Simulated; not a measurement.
# The cost of calculations on In3AlN2

The system is a crystal of composition In3AlN2. A run at the r²SCAN level (6 atoms, 12×12×4 k mesh) finished in 36 s, on 1 thread of an Arm Neoverse V1. Every run below took under five minutes.

Cell: 6 atoms, space group P-3m1, edges of 3.136, 3.136 and 12.309 Å, angles of 90°, 90° and 120°, 17.48 Å³ per atom. Single points with forces and stress, run with an electronic-structure code. Settings: a 12×12×4 k mesh; no spin polarisation. Each one ran with 1 thread of an Arm Neoverse V1.

| Method | Basis | Gap (eV) | Pressure (GPa) | Largest force (eV/Å) | Wall time | Notes |
| --- | --- | --- | --- | --- | --- | --- |
| PBE | PAW, 420 eV | none | 0.0 | 0.001 | 1.7 min | also bands on a path, DOS, Bader charges, populations and fields on a grid |
| r²SCAN | PAW, 500 eV | none | −3.0 | 0.284 | 36 s |  |

No cost ratio is given, since the runs differ in settings.

The r²SCAN run was launched with `dft run input.yaml --threads 1 --pin off --max-ram 2560MiB --backend cpu --events-out ev --progress --plain --runs-dir out`.

Each time is the wall time of a single run on a shared host, where other jobs can slow it. The program was a development build of December 2026, and later builds may differ in speed. Results belong to these settings; their convergence is not shown here.
